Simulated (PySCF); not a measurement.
# How long does PBE0 take for C4H5NO?

C4H5NO (SMILES Nc1ccoc1) has 11 atoms, and is taken here as neutral and with spin multiplicity 1. An NMR calculation at the PBE0/pcSseg-1 level (127 basis functions) finished in 21 s in PySCF, on 1 thread of an Intel Xeon at 2.5 GHz. Every run below took under a minute.

Neighbour distances include: C–O 1.34 to 1.36 Å, C–N 1.39 Å, C–C 1.36 to 1.44 Å, N–H 1.01 Å. TDDFT calculation with polarisability, run with PySCF 2.14.0 (with in-house routines). Settings: def2-SVPD (163 functions); density fitting; continuum solvent, chloroform. CAM-B3LYP (6 singlets) took 37 s on 1 thread of an Intel Xeon at 2.5 GHz. Result: lowest singlet excitation 5.55 eV, HOMO–LUMO gap 8.61 eV.

The geometry is the same as above. NMR calculation, run with PySCF 2.14.0 (with in-house routines). Settings: pcSseg-1 (127 functions); density fitting; continuum solvent, chloroform. PBE0 took 21 s on 1 thread of an Intel Xeon at 2.5 GHz. Result: mean C shielding 53.5 ppm, mean H shielding 25.99 ppm, HOMO–LUMO gap 6.35 eV.

Each time is the wall time of a single run on a shared host, where other jobs can slow it. Results belong to these settings; their convergence is not shown here.
